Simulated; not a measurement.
# How long does r²SCAN take for CHSbSe?

CHSbSe (SMILES [CH]#[Sb]=[Se]) has 4 atoms, and is taken here as neutral and with spin multiplicity 1. A run at the r²SCAN-D4/def2-SVP level (77 basis functions) finished in 1.1 s, on 2 threads of an Arm Neoverse V2. Every run below took under ten seconds.

Neighbour distances: Sb–Se 2.39 Å, C–Sb 1.94 Å, C–H 1.08 Å. Single points, run with an electronic-structure code. Hardware for each run: 2 threads of an Arm Neoverse V2.
- r²SCAN-D4 (def2-SVP, 77 functions; no search from other starts; core potential): 1.1 s; energy −2680.12663 hartree
- HF (STO-3G, 51 functions): 1.1 s; energy −8662.69367 hartree

No ratio is drawn from the two times, since the runs differ in settings.

The r²SCAN-D4/def2-SVP run was launched with `dft run input.yaml --threads 2 --pin off --max-ram 4350MiB --events-out events.jsonl --progress --plain --runs-dir runs`.

Each time is the wall time of a single run on a shared host, where other jobs can slow it. The program was a development build of December 2026, and later builds may differ in speed. Unless noted, its times include a search for a lower state from other starts. The results hold for the settings shown, and need not be converged.
